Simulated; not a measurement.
# What PBE and CCSD(T) cost for C7H4

C7H4 has 11 atoms, and is taken here as neutral and with spin multiplicity 1. A run at the CCSD(T)/def2-TZVP level (241 basis functions) needed 4.5 min, on 4 threads of an Intel Xeon Platinum 8259CL (Cascade Lake), building on an earlier run. Every run below took under five minutes.

Neighbour distances: C–C 1.26 to 1.45 Å, C–H 1.09 to 1.10 Å. Single points, run with an electronic-structure code. Settings: def2-TZVP (241 functions); no search from other starts; started from an earlier run. Each one ran with 4 threads of an Intel Xeon Platinum 8259CL (Cascade Lake).

| Method | Energy (hartree) | Correlation energy (hartree) | HOMO–LUMO gap (eV) | Dipole (D) | Wall time | Notes |
| --- | --- | --- | --- | --- | --- | --- |
| PBE-D4 | −268.70394 | – | 2.11 | 1.69 | 2.7 s | also forces |
| r²SCAN-D4 | −268.87605 | – | 2.34 | – | 3.2 s |  |
| CAM-B3LYP-D4 | −268.87255 | – | 6.18 | – | 3.4 s |  |
| PBE0-D4 | −268.70508 | – | 3.91 | – | 3.8 s |  |
| ωB97M-V | −268.91959 | – | 7.96 | – | 8.0 s |  |
| RPA@PBE | −268.87875 | −1.69418 | – | – | 5.0 s | 7 frozen orbitals |
| CCSD(T) | −268.41966 | −1.16819 | – | – | 4.5 min | 7 frozen orbitals |

No ratio to PBE-D4 is drawn for the higher levels, since the runs differ in settings.

The CCSD(T) run was launched with `dft run in.yaml --threads 4 --pin off --events-out ev --progress --plain --max-ram 4787MiB`.

Times are wall-clock times, each measured once on a host shared with other jobs, which makes it rough. The times of the program are those of a development build of December 2026. The results hold for the settings shown, and need not be converged.
